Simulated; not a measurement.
# CH4S2Si at 11 levels of theory: results, times and hardware

CH4S2Si (SMILES CS[Si]S) has 8 atoms, and is taken here as neutral and with spin multiplicity 3, which need not be its ground state. A run at the CCSD(T)/cc-pVDZ level (88 basis functions) needed 41 s, on 1 thread of an Intel Xeon Platinum 8375C (Ice Lake). Every run below took under five minutes.

Neighbour distances: Si–S 2.13 to 2.15 Å, C–S 1.81 Å, S–H 1.34 Å, C–H 1.09 Å. Single points, run with an electronic-structure code. Settings: cc-pVDZ (88 functions); unrestricted. Each run used 1 thread of an Intel Xeon Platinum 8375C (Ice Lake).

| Method | Energy (hartree) | Correlation energy (hartree) | Wall time | Notes |
| --- | --- | --- | --- | --- |
| PBE | −1125.77148 | – | 13 s |  |
| SVWN5 | −1122.03951 | – | 6.9 s |  |
| r²SCAN | −1126.22011 | – | 22 s |  |
| HF | −1124.14575 | – | 5.1 s |  |
| B3LYP | −1126.36676 | – | 19 s |  |
| PBE0 | −1125.87589 | – | 18 s |  |
| ωB97M-V | −1126.22268 | – | 2.0 min |  |
| B2PLYP | −1125.85864 | – | 19 s | 16 frozen orbitals |
| MP2 | −1124.61457 | −0.46882 | 5.1 s | 16 frozen orbitals |
| RPA@PBE | −1124.91985 | −0.81325 | 21 s | 16 frozen orbitals |
| CCSD(T) | −1124.68425 | −0.53850 | 41 s | 16 frozen orbitals |

No ratio to PBE is drawn for the higher levels, because of different settings or searches for a lower state. MP2 gives 87 % of the correlation energy of CCSD(T).

The CCSD(T) run was launched with `dft run job.yaml --threads 1 --pin off --max-ram 2610MiB --events-out events.jsonl --progress --plain --runs-dir runs`.

Each time is the wall time of a single run on a shared host, where other jobs can slow it. The times of the program are those of a development build of December 2026. Unless noted, its times include a search for a lower state from other starts. Results belong to these settings; their convergence is not shown here.
